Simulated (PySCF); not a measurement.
# The cost of calculations on C10H11Dy

C10H11Dy has 22 atoms, and is taken here as neutral and with spin multiplicity 1. A run at the PBE0 level (228 basis functions) needed 24 s in PySCF, on 4 threads of an Arm Neoverse V2, building on an earlier run.

Neighbour distances: Dy–C 2.67 to 2.68 Å, C–C 1.42 to 1.43 Å, Dy–H 2.03 Å, C–H 1.09 Å. Single points with forces, computed with PySCF 2.14.0. Settings: Dy lcecp-1-SVP with ECP55, C def2-SVP, H def2-SVP (228 functions); density fitting; 9 f electrons in the core, outside the multiplicity; started from an earlier run. Hardware for each run: 4 threads of an Arm Neoverse V2.

| Method | Energy (hartree) | HOMO–LUMO gap (eV) | Dipole (D) | Wall time |
| --- | --- | --- | --- | --- |
| BLYP | −424.27961 | 2.76 | 2.32 | 22 s |
| revPBE | −424.45201 | 2.94 | 2.27 | 22 s |
| r²SCAN | −424.31025 | 3.29 | 2.24 | 36 s |
| PBE0 | −424.05940 | 4.81 | 2.30 | 24 s |

No ratio to BLYP is drawn for r²SCAN or PBE0, because of a start from an earlier run.

The PBE0 run was launched with `OMP_NUM_THREADS=4 python run.py`.

Each time is the wall time of a single run on a host shared with other jobs, which makes it rough. Results belong to these settings; their convergence is not shown here.
